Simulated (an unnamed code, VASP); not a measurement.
# How long does r²SCAN take for CaWF6?

The system is a crystal of composition CaWF6. A run at the r²SCAN level (8 atoms, 5×5×5 k mesh) needed 18 min in VASP, with 1 MPI rank on a virtual AMD Turin.

Starting cell: 8 atoms, space group R-3, edges of 5.958 Å, angles of 56.6°, 17.21 Å³ per atom. Relaxation of cell and atoms, run with the unnamed code. Further output: populations. Settings: plane waves to 420 eV with PAW; a 12×12×12 k mesh; spin-polarised; PBE. Result: relaxed volume 19.21 Å³/atom, no gap, net moment 2.00 μB.

Cell: 8 atoms, space group R-3, edges of 5.958 Å, angles of 56.6°, 17.21 Å³ per atom. Single point with forces, stress and fields on a grid, run with VASP 6.6.1. Settings: plane waves to 660 eV with PAW (Ca_sv, F, W_sv); a 5×5×5 k mesh; no spin polarisation. r²SCAN took 18 min with 1 MPI rank on a virtual AMD Turin. Result: no gap, pressure −0.5 GPa, largest force 0.107 eV/Å.

The time of r²SCAN includes a first step with PBE, which took 4.5 min. A busy host probably lengthened the run of r²SCAN.

Each step of the r²SCAN run was launched with `mpirun -np 1 vasp_std > vasp.out`.

Times are wall-clock times, each measured once on a shared host, where other jobs can slow it. The unnamed code was a development build of December 2026. Results belong to these settings; their convergence is not shown here.
